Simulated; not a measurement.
# What PBE and PBE0 cost for C12H10O2

C12H10O2 has 24 atoms, and is taken here with a charge of −1 and with spin multiplicity 2. A run at the PBE0-D4/def2-SVP level (246 basis functions) finished in 20 s, on 4 threads of an Arm Neoverse V1. Every run below took under a minute.

Neighbour distances: C–O 1.36 to 1.38 Å, C–C 1.40 to 1.41 Å, O–H 0.98 Å, C–H 1.10 Å. Single points, computed with an electronic-structure code. Settings: def2-SVP (246 functions); unrestricted; no search from other starts. Each one ran with 4 threads of an Arm Neoverse V1.
- PBE-D4 (started from an earlier run): 10 s; energy −612.55290 hartree
- BHLYP-D4 (started from an earlier run): 23 s; energy −612.90617 hartree
- PBE0-D4: 20 s; energy −612.58030 hartree

No ratio to PBE-D4 is drawn for BHLYP-D4 or PBE0-D4, because of different settings or a start from an earlier run. The highest filled level lies above zero in at least one run, where the extra charge is then held only by the finite basis.

The PBE0-D4 run was launched with `dft run in.yaml --threads 4 --pin off --events-out ev --progress --plain --max-ram 6963MiB`.

Times are wall-clock times, each measured once on a shared host, where other jobs can slow it. The times of the program are those of a development build of December 2026. The results hold for the settings shown, and need not be converged.
